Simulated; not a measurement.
# The cost of calculations on CH9BSSi2

CH9BSSi2 (SMILES BS[SiH2][SiH2]C) has 14 atoms, and is taken here as neutral and with spin multiplicity 1. A run at the CCSD(T)/def2-TZVPP level (314 basis functions) took 4.2 min, on 4 threads of an AMD EPYC 9R45 (Zen 5). Every run below took under five minutes.

Neighbour distances include: Si–S 2.17 Å, Si–Si 2.34 Å, B–S 1.77 Å, Si–C 1.87 Å. Single points, computed with an electronic-structure code. Each one ran with 4 threads of an AMD EPYC 9R45 (Zen 5).

| Method | Basis | Energy (hartree) | Correlation energy (hartree) | HOMO–LUMO gap (eV) | Dipole (D) | Wall time | Notes |
| --- | --- | --- | --- | --- | --- | --- | --- |
| PBE-D4 | def2-TZVPP (314 functions) | −1045.06899 | – | 4.19 | 1.47 | 1.7 s | also forces |
| r²SCAN-D4 | def2-TZVPP (314 functions) | −1045.52046 | – | 4.70 | 1.43 | 2.7 s | also forces |
| PBE0-D4 | def2-TZVPP (314 functions) | −1045.18000 | – | 6.17 | – | 2.1 s |  |
| ωB97M-V | def2-TZVPP (314 functions) | −1045.52138 | – | 10.09 | 1.41 | 7.0 s | also forces |
| ωB97X-V | def2-TZVPP (314 functions) | −1045.47705 | – | 10.50 | – | 4.8 s |  |
| B2PLYP | def2-TZVPP (314 functions) | −1045.19984 | – | – | – | 3.5 s | 17 frozen orbitals |
| MP2 | def2-QZVPP (594 functions) | −1044.08463 | −0.76132 | – | – | 15 s | 17 frozen orbitals |
| CCSD(T) | def2-TZVPP (314 functions) | −1044.11174 | −0.82044 | – | – | 4.2 min | 17 frozen orbitals |

On like hardware and at like settings, r²SCAN-D4/def2-TZVPP took about 1.6 times as long as PBE-D4/def2-TZVPP, and ωB97M-V/def2-TZVPP about 4.1 times. No ratio to PBE-D4/def2-TZVPP is drawn for the other higher levels, since the runs differ in settings.

The CCSD(T)/def2-TZVPP run was launched with `dft run in.yaml --threads 4 --pin off --events-out ev --progress --plain --max-ram 10444MiB`.

Times are wall-clock times, each measured once on a shared host, where other jobs can slow it. The times of the program are those of a development build of December 2026. Unless noted, its times include a search for a lower state from other starts. The results hold for the settings shown, and need not be converged.
